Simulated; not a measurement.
# How long does CCSD(T) take for N2H2O?

N2H2O (SMILES N#N.O) has 5 atoms, and is taken here as neutral and with spin multiplicity 1. A run at the CCSD(T)/def2-TZVPPD level (148 basis functions) took 14 s, on 2 threads of an Arm Neoverse V1.

Neighbour distances: N–N 1.09 Å, O–H 0.96 Å. No bond of normal length joins H2O and N2, which come within 2.35 Å. Single points, run with an electronic-structure code. Each run used 2 threads of an Arm Neoverse V1.

| Method | Basis | Energy (hartree) | Correlation energy (hartree) | HOMO–LUMO gap (eV) | Wall time | Notes |
| --- | --- | --- | --- | --- | --- | --- |
| PBE-D4 | def2-TZVPPD (148 functions) | −185.83850 | – | – | 1.3 s |  |
| revPBE-D4 | def2-TZVPPD (148 functions) | −185.99597 | – | – | 0.85 s |  |
| B97M-V | def2-TZVPPD (148 functions) | −185.99551 | – | – | 3.0 s |  |
| r²SCAN-D4 | def2-TZVPPD (148 functions) | −185.93976 | – | – | 1.7 s |  |
| HF | STO-3G (17 functions) | −182.45771 | – | – | 0.05 s |  |
| B3LYP-D4 | def2-TZVPPD (148 functions) | −186.04596 | – | – | 1.3 s |  |
| PBE0-D4 | def2-TZVPPD (148 functions) | −185.83256 | – | 7.97 | 1.1 s |  |
| ωB97M-V | def2-TZVPPD (148 functions) | −185.99064 | – | – | 3.4 s |  |
| B2PLYP | def2-TZVPPD (148 functions) | −185.92178 | – | – | 2.0 s | 3 frozen orbitals |
| MP2 | def2-QZVPPD (258 functions) | −185.74224 | −0.68084 | – | 4.6 s | 3 frozen orbitals |
| CCSD(T) | def2-TZVPPD (148 functions) | −185.72137 | −0.66737 | – | 14 s | 3 frozen orbitals |

At the same numerical settings on the same kind of machine, ωB97M-V/def2-TZVPPD took about 2.5 times as long as PBE-D4/def2-TZVPPD, B2PLYP/def2-TZVPPD about 1.5 times and CCSD(T)/def2-TZVPPD about 10 times. No ratio to PBE-D4/def2-TZVPPD is drawn for MP2/def2-QZVPPD, since the runs differ in settings.

Another geometry was used too. Neighbour distances: N–N 1.10 Å, O–H 0.96 Å. No bond of normal length joins N2 and H2O, which come within 2.26 Å. Single point, computed with an electronic-structure code. Settings: aug-cc-pVQZ (332 functions). RPA@PBE (3 frozen orbitals) took 43 s on 4 threads of an AMD EPYC 7R43 (Zen 3). Result: energy −186.08887 hartree, correlation energy −1.06005 hartree.

The CCSD(T)/def2-TZVPPD run was launched with `dft run in.yaml --threads 2 --pin off --events-out ev --progress --plain --max-ram 5222MiB`.

Times are wall-clock times, each measured once on a shared host, where other jobs can slow it. The times of the program are those of a development build of December 2026. Unless noted, its times include a search for a lower state from other starts. The results hold for the settings shown, and need not be converged.
